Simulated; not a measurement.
# Timings for Si18N23F: r²SCAN and HSE06

The system is a supercell of composition Si18N23F. A run at the HSE06 level (42 atoms, 1×1×1 shifted k mesh) needed 8.0 s, on one NVIDIA H100 GPU and 4 threads of an AMD EPYC 7R13 (Zen 3). Every run below took under ten seconds.

Cell: 42 atoms, edges of 7.625, 7.625 and 8.731 Å, angles of 90°, 90° and 120°, 10.47 Å³ per atom. Single points with forces, populations and analysis of states, computed with an electronic-structure code. Settings: a 1×1×1 shifted k mesh; no spin polarisation; symmetry off. Hardware for each run: one NVIDIA H100 GPU and 4 threads of an AMD EPYC 7R13 (Zen 3).

| Method | Basis | Gap (eV) | Largest force (eV/Å) | Wall time |
| --- | --- | --- | --- | --- |
| r²SCAN | PAW, 500 eV | 3.90 | 0.321 | 3.9 s |
| HSE06 | PAW, 420 eV | 4.66 | 0.320 | 8.0 s |

No cost ratio is given, since the runs differ in settings.

The HSE06 run was launched with `dft run in.yaml --threads 4 --pin off --max-ram 42750MiB --runs-dir r --events-out ev --progress --plain --backend cuda --devices 0, --max-vram 37GiB`.

Each time is the wall time of a single run on a shared host, where other jobs can slow it. Other jobs may have used the GPU too. The program was a development build of December 2026, and later builds may differ in speed. Gaps lie between the cell's highest filled and lowest empty level on the k mesh. The 1×1×1 mesh is coarse, and a denser one would cost more. The results hold for the settings shown, and need not be converged.
